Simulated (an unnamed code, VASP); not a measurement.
Na2ClF at 7 levels of theory: results, times and hardware

The system is a crystal of composition Na2ClF. A run at the G₀W₀@PBE level (4 atoms, 4×4×4 k mesh) needed 7.0 min in the unnamed code, on 2 threads of an Intel Xeon Platinum 8488C (Sapphire Rapids).

Cell: 4 atoms, space group R-3m, edges of 6.279 Å, angles of 33.5°, 16.81 Å³ per atom. Single points, run with the unnamed code. Settings: no spin polarisation.

Method      Basis                                k mesh  Gap (eV)  Pressure (GPa)  Largest force (eV/Å)  Correlation energy (eV/atom)  Wall time  Hardware                                                Notes
PBE         PAW, 420 eV                          8×8×8   4.34      1.9             0.032                 –                             2.9 s      2 threads, Arm Neoverse V1                              also forces, stress and bands on a path
r²SCAN      PAW, 500 eV                          8×8×8   5.02      0.0             0.000                 –                             6.3 s      2 threads, Arm Neoverse V1                              also forces and stress
HSE06       PAW, 420 eV                          4×4×4   5.78      0.9             0.022                 –                             59 s       4 threads, Intel Xeon at 2.7 GHz                        also forces, stress and bands on a path
RPA@PBE     norm-conserving potentials, 1320 eV  4×4×4   –         –               –                     −10.589                       16 min     1 × NVIDIA H100 + 2 threads, AMD EPYC 7R13 (Zen 3)      response to 254 eV, extrapolated
G₀W₀@HSE06  PAW, 420 eV                          4×4×4   8.16      –               –                     –                             4.1 min    2 threads, Intel Xeon Platinum 8488C (Sapphire Rapids)  252 empty bands; screening to 140 eV; contour deformation
G₀W₀@LDA    PAW, 420 eV                          4×4×4   7.27      –               –                     –                             2.0 min    2 threads, Intel Xeon Platinum 8488C (Sapphire Rapids)  252 empty bands; screening to 140 eV; contour deformation
G₀W₀@PBE    PAW, 420 eV                          4×4×4   7.57      –               –                     –                             7.0 min    2 threads, Intel Xeon Platinum 8488C (Sapphire Rapids)  464 empty bands; screening to 210 eV; contour deformation

No ratio to PBE is drawn for the higher levels, since the runs differ in hardware or settings. The 8.16 eV of G₀W₀@HSE06 is a quasiparticle gap; its starting point has 5.78 eV.

The cell is the same as above. Single points, computed with VASP 6.6.1. Settings: no spin polarisation.

Method    Basis                                k mesh  Gap (eV)  Pressure (GPa)  Largest force (eV/Å)  Hardware                      Notes
PBE       PAW (Cl, F, Na_pv), 520 eV           8×8×8   4.34      1.9             0.033                 1 MPI rank, AMD EPYC (Zen 5)  also forces and stress
r²SCAN    PAW (Cl, F, Na_pv), 520 eV           8×8×8   5.05      −0.4            0.003                 1 MPI rank, AMD EPYC (Zen 5)  also forces and stress
HSE06     PAW (Cl, F, Na_pv), 520 eV           4×4×4   5.76      0.9             0.023                 1 MPI rank, AMD EPYC (Zen 4)  also forces and stress
G₀W₀@PBE  PAW (Cl_GW, F_GW, Na_sv_GW), 500 eV  4×4×4   7.52      –               –                     1 MPI rank, AMD EPYC (Zen 5)  296 bands; screening to 150 eV; PRECFOCK = Fast

From PBE to r²SCAN the gap goes from 4.34 to 5.05 eV. The 7.52 eV of G₀W₀@PBE is a quasiparticle gap; its starting point has 4.35 eV.

The G₀W₀@PBE (unnamed code) run was launched with:
    dft run input.yaml --threads 2 --pin off --max-ram 3686MiB --backend cpu --events-out ev --progress --plain --runs-dir out

Times are wall-clock times, each measured once on a host shared with other jobs, which makes it rough. Other jobs may have used the GPU too. The times of the unnamed code are those of a development build of December 2026. Gaps are read on the k mesh, which can miss the band edges. The results hold for the settings shown, and need not be converged.
